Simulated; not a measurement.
# C4HFN2Se at 3 levels of theory: results, times and hardware

C4HFN2Se (SMILES N#Cc1cc(F)n[se]1) has 9 atoms, and is taken here as neutral and with spin multiplicity 1. A run at the CCSD(T)/def2-SVP level (135 basis functions) finished in 33 s, on 4 threads of an Arm Neoverse V1.

Neighbour distances include: N–Se 1.79 Å, C–Se 1.87 Å, C–F 1.32 Å, C–N 1.16 to 1.29 Å. Single points, computed with an electronic-structure code. Hardware for each run: 4 threads of an Arm Neoverse V1.

| Method | Basis | Energy (hartree) | Correlation energy (hartree) | Wall time | Notes |
| --- | --- | --- | --- | --- | --- |
| MP2 | def2-TZVPP (279 functions) | −2761.83680 | −1.51169 | 8.7 s | 16 frozen orbitals |
| CCSD(T) | def2-SVP (135 functions) | −2760.89297 | −1.29771 | 33 s | 16 frozen orbitals |

No cost ratio is given, since the runs differ in settings.

Another geometry was used too. Neighbour distances include: N–Se 1.76 Å, C–Se 1.88 Å, C–F 1.33 Å, C–N 1.15 to 1.30 Å. Single point, computed with an electronic-structure code. Settings: def2-SVP (135 functions); no search from other starts. r²SCAN-D4 took 1.9 s on 4 threads of an Arm Neoverse V1. Result: energy −2763.12302 hartree.

The CCSD(T)/def2-SVP run was launched with `dft run input.yaml --threads 4 --pin off --max-ram 7830MiB --events-out events.jsonl --progress --plain --runs-dir runs`.

Each time is the wall time of a single run on a shared host, where other jobs can slow it. The program was a development build of December 2026, and later builds may differ in speed. Unless noted, its times include a search for a lower state from other starts. Results belong to these settings; their convergence is not shown here.
